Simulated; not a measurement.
# The cost of calculations on C4H12N2OW

C4H12N2OW has 20 atoms, and is taken here with a charge of +1 and with spin multiplicity 2. A run at the B3LYP-D4/def2-TZVPP level (441 basis functions) finished in 22 s, on one NVIDIA H100 GPU and 5 threads of an AMD EPYC 7R13 (Zen 3). Every run below took under a minute.

Neighbour distances include: W–O 1.89 Å, W–N 1.75 Å, W–C 2.13 Å, C–O 1.40 Å. Single points with forces, computed with an electronic-structure code. Settings: core potential. Each one ran with one NVIDIA H100 GPU and 5 threads of an AMD EPYC 7R13 (Zen 3).

| Method | Basis | Energy (hartree) | Wall time | Notes |
| --- | --- | --- | --- | --- |
| B3LYP-D4 | def2-TZVPP (441 functions) | −411.46711 | 22 s | unrestricted |
| ωB97M-V | def2-SVPD (274 functions) | −410.71932 | 32 s | restricted open-shell |

No ratio is drawn from the two times, since the runs differ in settings. A busy host probably lengthened the run of B3LYP-D4/def2-TZVPP.

The B3LYP-D4/def2-TZVPP run was launched with `dft run in.yaml --threads 5 --pin off --events-out ev --progress --plain --max-ram 66560MiB --backend cuda --devices 0, --max-vram 37GiB`.

Times are wall-clock times, each measured once on a host shared with other jobs, which makes it rough. Other jobs may have used the GPU too. The program was a development build of December 2026, and later builds may differ in speed. Unless noted, its times include a search for a lower state from other starts. Results belong to these settings; their convergence is not shown here.
